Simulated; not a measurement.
# What r²SCAN and HSE06 cost for Li32GeCl31

The system is a supercell of composition Li32GeCl31 with a charge of −2 per cell. A run at the HSE06 level (64 atoms, 1×1×1 shifted k mesh) took 35 s, on one NVIDIA GB300 GPU and 8 threads of an Arm Neoverse V2.

Cell: 64 atoms, edges of 10.133 Å, angles of 90°, 16.26 Å³ per atom. Single points with forces, populations and analysis of states, run with an electronic-structure code. Settings: a 1×1×1 shifted k mesh; spin-polarised; symmetry off. Hardware for each run: one NVIDIA GB300 GPU and 8 threads of an Arm Neoverse V2.

| Method | Basis | Gap (eV) | Largest force (eV/Å) | Net moment (μB) | Wall time |
| --- | --- | --- | --- | --- | --- |
| r²SCAN | PAW, 500 eV | 0.98 | 0.055 | 1.00 | 9.1 s |
| HSE06 | PAW, 420 eV | – | 0.043 | – | 35 s |

No cost ratio is given, since the runs differ in settings. At one k point in this cell, the results of HSE06 may be off.

The HSE06 run was launched with `dft run in.yaml --threads 8 --pin off --max-ram 118750MiB --runs-dir r --events-out ev --progress --plain --backend cuda --devices 0,`.

Each time is the wall time of a single run on a host shared with other jobs, which makes it rough. Other jobs may have used the GPU too. The program was a development build of December 2026, and later builds may differ in speed. With spin, its times can include a search for a lower state. Gaps lie between the cell's highest filled and lowest empty level on the k mesh. Results belong to these settings; their convergence is not shown here.
